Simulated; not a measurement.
# C3H4AlGa: results and run times by method

C3H4AlGa has 9 atoms, and is taken here as neutral and with spin multiplicity 1. A run at the r²SCAN-D4/def2-SVP level (112 basis functions) took 10 s, on 2 threads of an Intel Xeon at 2.5 GHz (Skylake/Cascade Lake). Every run below took under a minute.

Neighbour distances include: Ga–C 2.12 Å, Al–C 1.98 to 2.37 Å, C–C 1.36 to 1.52 Å, Al–H 1.58 Å. Single points, run with an electronic-structure code. Each one ran with 2 threads of an Intel Xeon at 2.5 GHz (Skylake/Cascade Lake).

| Method | Basis | Energy (hartree) | Wall time | Notes |
| --- | --- | --- | --- | --- |
| r²SCAN-D4 | def2-SVP (112 functions) | −2283.41672 | 10 s | no search from other starts |
| HF | STO-3G (46 functions) | −2254.29276 | 15 s |  |

No ratio is drawn from the two times, since the runs differ in settings. A busy host probably lengthened the run of HF/STO-3G.

The r²SCAN-D4/def2-SVP run was launched with `dft run input.yaml --threads 2 --pin off --max-ram 4350MiB --events-out events.jsonl --progress --plain --runs-dir runs`.

Each time is the wall time of a single run on a host shared with other jobs, which makes it rough. The program was a development build of December 2026, and later builds may differ in speed. Unless noted, its times include a search for a lower state from other starts. Results belong to these settings; their convergence is not shown here.
